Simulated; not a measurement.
# How long does r²SCAN take for Ge2SiH3Cl?

Ge2SiH3Cl has 7 atoms, and is taken here as neutral and with spin multiplicity 1. A run at the r²SCAN-D4/def2-SVP level (115 basis functions) took 1.9 s, on 2 threads of an Intel Xeon 6975P-C (Granite Rapids).

Neighbour distances: Ge–Cl 2.22 Å, Ge–Si 2.40 to 2.43 Å, Ge–H 1.63 Å, Si–H 1.49 Å. No bond of normal length joins Ge2SiH2Cl and H, which come within 1.97 Å. Single points, run with an electronic-structure code. Each run used 2 threads of an Intel Xeon 6975P-C (Granite Rapids).
- r²SCAN-D4 (def2-SVP, 115 functions; no search from other starts): 1.9 s; energy −4904.65162 hartree, HOMO–LUMO gap 1.76 eV
- HF (STO-3G, 57 functions): 0.44 s; energy −4845.33007 hartree

No ratio is drawn from the two times, since the runs differ in settings.

The r²SCAN-D4/def2-SVP run was launched with `dft run input.yaml --threads 2 --pin off --max-ram 4350MiB --events-out events.jsonl --progress --plain --runs-dir runs`.

Times are wall-clock times, each measured once on a shared host, where other jobs can slow it. The program was a development build of December 2026, and later builds may differ in speed. Unless noted, its times include a search for a lower state from other starts. Results belong to these settings; their convergence is not shown here.
